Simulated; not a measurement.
In7As7: results and run times by method

The system is a slab of composition In7As7. A run at the r²SCAN level (14 atoms, 6×8×1 k mesh) needed 2.6 min, on 5 threads of an Intel Xeon at 2.3 GHz. Every run below took under five minutes.

Cell: 14 atoms, edges of 6.088, 4.305 and 29.430 Å, angles of 90°. Single points with forces, run with an electronic-structure code. Settings: no spin polarisation. Each one ran with 5 threads of an Intel Xeon at 2.3 GHz.

Method  Basis                         k mesh  Gap (eV)  Largest force (eV/Å)  Wall time
PBEsol  PAW (an earlier set), 420 eV  2×4×1   0.44      0.018                 12 s
r²SCAN  PAW (an earlier set), 500 eV  6×8×1   0.82      0.089                 2.6 min

No ratio is drawn from the two times, since the runs differ in settings.

The r²SCAN run was launched with:
    dft run input.yaml --threads 5 --pin off --max-ram 4608MiB --backend cpu --events-out ev --progress --plain --runs-dir out

Each time is the wall time of a single run on a shared host, where other jobs can slow it. The program was a development build of December 2026, and later builds may differ in speed. Gaps lie between the cell's highest filled and lowest empty level on the k mesh. Results belong to these settings; their convergence is not shown here.
